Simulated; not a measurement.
# BSiH4SO: results and run times by method

BSiH4SO has 8 atoms, and is taken here with a charge of +1 and with spin multiplicity 1. A run at the CCSD(T)/def2-TZVPP level (202 basis functions) took 49 s, on 2 threads of an Arm Neoverse V2. Every run below took under a minute.

Neighbour distances include: Si–S 2.07 Å, Si–O 1.81 Å, B–O 1.21 Å, S–H 1.35 Å. Single points, run with an electronic-structure code. Settings: def2-TZVPP (202 functions). Each run used 2 threads of an Arm Neoverse V2.
- PBE-D4: 2.0 s; energy −789.58972 hartree
- r²SCAN-D4: 4.3 s; energy −789.92575 hartree
- B3LYP-D4: 3.0 s; energy −790.09114 hartree
- PBE0-D4: 2.7 s; energy −789.65681 hartree, HOMO–LUMO gap 6.17 eV
- ωB97M-V: 8.5 s; energy −789.95767 hartree
- CCSD(T) (12 frozen orbitals): 49 s; energy −788.91972 hartree, correlation energy −0.66440 hartree

On like hardware and at like settings, r²SCAN-D4 took about 2.1 times as long as PBE-D4, ωB97M-V about 4.3 times and CCSD(T) about 25 times.

The CCSD(T) run was launched with `dft run in.yaml --threads 2 --pin off --events-out ev --progress --plain --max-ram 4352MiB`.

Times are wall-clock times, each measured once on a host shared with other jobs, which makes it rough. The times of the program are those of a development build of December 2026. Unless noted, its times include a search for a lower state from other starts. Results belong to these settings; their convergence is not shown here.
